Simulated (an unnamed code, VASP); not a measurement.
The cost of calculations on TlAlS2

The system is a crystal of composition TlAlS2. A run at the HSE06 level (4 atoms, 4×4×2 k mesh) needed 8.1 min in VASP, with 1 MPI rank on an AMD EPYC 9R45 (Zen 5).

Cell: 4 atoms, space group P4/mmm, edges of 4.005, 4.005 and 5.329 Å, angles of 90°, 21.37 Å³ per atom. Single points with forces and stress, run with VASP 6.6.1. Settings: no spin polarisation.

Method  Basis                      k mesh  Gap (eV)  Pressure (GPa)  Wall time  Hardware
PBE     PAW (Al, S, Tl_d), 520 eV  6×6×6   none      1.4             27 s       1 MPI rank, Intel Xeon 6975P-C (Granite Rapids)
r²SCAN  PAW (Al, S, Tl_d), 520 eV  6×6×6   none      0.1             91 s       1 MPI rank, Intel Xeon 6975P-C (Granite Rapids)
HSE06   PAW (Al, S, Tl_d), 520 eV  4×4×2   none      0.4             8.1 min    1 MPI rank, AMD EPYC 9R45 (Zen 5)
HSE06   PAW (Al, S, Tl_d), 400 eV  4×4×4   none      −1.3            21 min     1 MPI rank, Intel Xeon

With matching settings and hardware, r²SCAN took about 3.3 times as long as PBE. No ratio to PBE is drawn for HSE06 (4×4×2 mesh) or HSE06 (4×4×4 mesh), since the runs differ in hardware and settings. The times of r²SCAN, HSE06 (4×4×2 mesh) and HSE06 (4×4×4 mesh) include a first step with PBE, which took 21 s, 8.1 s and 12 s.

The cell is the same as above. Single points, run with the unnamed code. Settings: no spin polarisation.

Method  Basis        k mesh  Gap (eV)  Pressure (GPa)  Notes
PBE     PAW, 420 eV  6×6×4   none      –               also bands on a path and Wannier functions
r²SCAN  PAW, 500 eV  4×4×4   none      −0.3            also forces, stress and fields on a grid
HSE06   PAW, 420 eV  4×4×2   none      0.5             also forces, stress and fields on a grid

No ratio to PBE is drawn for r²SCAN or HSE06, since the runs differ in hardware and settings.

Starting cell: 4 atoms, space group P4/mmm, edges of 3.996, 3.996 and 5.448 Å, angles of 90°, 21.75 Å³ per atom. Relaxation of cell and atoms, run with VASP 6.6.1. Settings: plane waves to 550 eV with PAW (Al, S, Tl_d); a 6×6×4 k mesh; no spin polarisation. r²SCAN took 7.9 min with 1 MPI rank on an Intel Xeon. Result: relaxed volume 21.34 Å³/atom, no gap.

The time of r²SCAN includes a first relaxation with PBE, which took 62 s.

Each step of the HSE06 (VASP, 4×4×2 mesh) run was launched with:
    mpirun -np 1 vasp_std > vasp.out

Times are wall-clock times, each measured once on a host shared with other jobs, which makes it rough. The unnamed code was a development build of December 2026. The 4×4×2 mesh is coarse, and a denser one would cost more. The results hold for the settings shown, and need not be converged.
